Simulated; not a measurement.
# Timings for Li6Si: PBE, PBE0 and more

Li6Si has 7 atoms, and is taken here as neutral and with spin multiplicity 3, which need not be its ground state. A run at the PBE0-D4/def2-TZVP level (121 basis functions) took 5.5 s, on 4 threads of an Arm Neoverse V2. Every run below took under ten seconds.

Neighbour distances: Li–Si 2.35 to 2.47 Å, Li–Li 2.79 to 3.12 Å. Single points, run with an electronic-structure code. Settings: def2-TZVP (121 functions); unrestricted; no search from other starts. Hardware for each run: 4 threads of an Arm Neoverse V2.

| Method | Energy (hartree) | Wall time | Notes |
| --- | --- | --- | --- |
| PBE-D4 | −334.32253 | 4.6 s | started from an earlier run |
| r²SCAN-D4 | −334.54483 | 8.5 s | started from an earlier run |
| PBE0-D4 | −334.36891 | 5.5 s |  |

No ratio to PBE-D4 is drawn for r²SCAN-D4 or PBE0-D4, because of different settings or a start from an earlier run.

The PBE0-D4 run was launched with `dft run in.yaml --threads 4 --pin off --events-out ev --progress --plain --max-ram 3916MiB`.

Times are wall-clock times, each measured once on a shared host, where other jobs can slow it. The program was a development build of December 2026, and later builds may differ in speed. The results hold for the settings shown, and need not be converged.
